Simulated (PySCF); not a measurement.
# C4H6N: results and run times by method

C4H6N (SMILES C1=C[NH+]=CC1) has 11 atoms, and is taken here with a charge of +1 and with spin multiplicity 1. A run at the B3LYP-D3(BJ)/def2-TZVP level (191 basis functions) took 6.3 s in PySCF, on 1 thread of an Arm Neoverse V2. Every run below took under a minute.

Neighbour distances: C–N 1.30 to 1.42 Å, C–C 1.34 to 1.49 Å, N–H 1.02 Å, C–H 1.09 to 1.11 Å. Single points, computed with PySCF 2.14.0 (with in-house routines). Settings: def2-TZVP (191 functions); density fitting. Each one ran with 1 thread of an Arm Neoverse V2.
- M06-L: 23 s; energy −210.55420 hartree, HOMO–LUMO gap 3.83 eV
- HF: 1.8 s; energy −209.23524 hartree, HOMO–LUMO gap 11.70 eV
- B3LYP-D3(BJ): 6.3 s; energy −210.60325 hartree, HOMO–LUMO gap 5.14 eV
- PBE0-D3(BJ): 5.9 s; energy −210.34162 hartree, HOMO–LUMO gap 5.60 eV
- ωB97X-D3(BJ): 6.7 s; energy −210.67969 hartree, HOMO–LUMO gap 10.15 eV

No ratio to M06-L is drawn for B3LYP-D3(BJ), PBE0-D3(BJ) or ωB97X-D3(BJ), since the runs differ in settings.

Times are wall-clock times, each measured once on a host shared with other jobs, which makes it rough. Results belong to these settings; their convergence is not shown here.
